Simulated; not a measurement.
# What PBE and r²SCAN cost for LiTiIr2

The system is a crystal of composition LiTiIr2. A relaxation of cell and atoms at the r²SCAN level (4 atoms, 14×14×14 k mesh) took 87 s, on 1 thread of an Arm Neoverse V2.

Starting cell: 4 atoms, space group Fm-3m, edges of 4.266 Å, angles of 60°, 13.73 Å³ per atom. Relaxations of cell and atoms, computed with an electronic-structure code. Settings: a 14×14×14 k mesh; no spin polarisation.
- PBE (plane waves to 420 eV with PAW): 25 s on 1 thread of an Arm Neoverse V1; relaxed volume 13.71 Å³/atom, no gap
- r²SCAN (plane waves to 500 eV with PAW): 87 s on 1 thread of an Arm Neoverse V2; relaxed volume 13.46 Å³/atom, no gap

No ratio is drawn from the two times, since the runs differ in hardware and settings.

The r²SCAN run was launched with `dft run input.yaml --threads 1 --pin off --max-ram 2560MiB --backend cpu --events-out ev --progress --plain --runs-dir out`.

Each time is the wall time of a single run on a shared host, where other jobs can slow it. The program was a development build of December 2026, and later builds may differ in speed. Results belong to these settings; their convergence is not shown here.
